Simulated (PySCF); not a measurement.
# C4H3N2 at 4 levels of theory: results, times and hardware

C4H3N2 (SMILES C1=NC=C[CH-]N=1) has 9 atoms, and is taken here with a charge of −1 and with spin multiplicity 1. A run at the PBE0-D3(BJ)/ma-def2-TZVP level (228 basis functions) finished in 11 s in PySCF, on 1 thread of an Intel Xeon at 2.8 GHz. Every run below took under a minute.

Neighbour distances: C–N 1.33 to 1.39 Å, C–C 1.39 Å, C–H 1.10 Å. Single points, computed with PySCF 2.14.0 (with in-house routines). Settings: ma-def2-TZVP (228 functions); density fitting. Each run used 1 thread of an Intel Xeon at 2.8 GHz.

| Method | Energy (hartree) | HOMO–LUMO gap (eV) | Wall time |
| --- | --- | --- | --- |
| BLYP-D3(BJ) | −263.71156 | 1.03 | 26 s |
| OPBE | −263.65055 | 0.89 | 24 s |
| LC-ωPBE | −263.57005 | 6.39 | 22 s |
| PBE0-D3(BJ) | −263.46607 | 2.75 | 11 s |

On like hardware and at like settings, PBE0-D3(BJ) took about 0.43 times as long as BLYP-D3(BJ). A ratio under one can come from fewer iterations or a quieter host. The highest filled level lies above zero in at least one run, where the extra charge is then held only by the finite basis.

Each time is the wall time of a single run on a host shared with other jobs, which makes it rough. Results belong to these settings; their convergence is not shown here.
